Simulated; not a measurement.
# What PBE and PBE0 cost for Be3

Be3 has 3 atoms, and is taken here as neutral and with spin multiplicity 3, which need not be its ground state. A run at the PBE0/def2-TZVP level (57 basis functions) needed 1.2 s, on 4 threads of an Arm Neoverse V1.

Neighbour distances: Be–Be 2.19 Å. Single points, computed with an electronic-structure code. Settings: def2-TZVP (57 functions); unrestricted; no search from other starts. Each run used 4 threads of an Arm Neoverse V1.

| Method | Energy (hartree) | Wall time | Notes |
| --- | --- | --- | --- |
| PBE | −43.93395 | 1.4 s | started from an earlier run |
| r²SCAN | −44.00006 | 9.5 s | started from an earlier run |
| PBE0 | −43.95519 | 1.2 s |  |

No ratio to PBE is drawn for r²SCAN or PBE0, because of different settings or a start from an earlier run.

The PBE0 run was launched with `dft run in.yaml --threads 4 --pin off --events-out ev --progress --plain --max-ram 3916MiB`.

Times are wall-clock times, each measured once on a host shared with other jobs, which makes it rough. The program was a development build of December 2026, and later builds may differ in speed. The results hold for the settings shown, and need not be converged.
